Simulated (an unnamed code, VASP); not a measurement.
# SnO2: results and run times by method

The system is a crystal of composition SnO2. A relaxation of cell and atoms at the r²SCAN level (6 atoms, 6×6×6 k mesh) finished in 2.3 min in the unnamed code, on 1 thread of a virtual AMD Turin (Zen 5).

Starting cell: 6 atoms, space group I-42d, edges of 5.757 Å, angles of 121.1°, 121.1° and 88.1°, 22.10 Å³ per atom. Relaxation of cell and atoms, run with the unnamed code. Further output: fields on a grid. Settings: plane waves to 500 eV with PAW; a 6×6×6 k mesh; no spin polarisation. r²SCAN took 2.3 min on 1 thread of a virtual AMD Turin (Zen 5). Result: relaxed volume 22.36 Å³/atom, gap 2.96 eV.

Another cell: 6 atoms, space group I-42d, edges of 5.804 Å, angles of 119.8°, 119.8° and 90.3°, 23.10 Å³ per atom. Single point with forces and stress, run with VASP 6.6.1. Settings: plane waves to 520 eV with PAW (O, Sn_d); an 8×8×8 k mesh; no spin polarisation; PBE, with 1 MPI rank on an Intel Xeon Platinum 8488C (Sapphire Rapids). Result: gap 2.28 eV, pressure 0.3 GPa, largest force 0.038 eV/Å.

The r²SCAN run was launched with `dft run input.yaml --threads 1 --pin off --max-ram 2560MiB --backend cpu --events-out ev --progress --plain --runs-dir out`.

Times are wall-clock times, each measured once on a host shared with other jobs, which makes it rough. The unnamed code was a development build of December 2026, and later builds may differ in speed. Gaps are read on the k mesh, which can miss the band edges. Results belong to these settings; their convergence is not shown here.
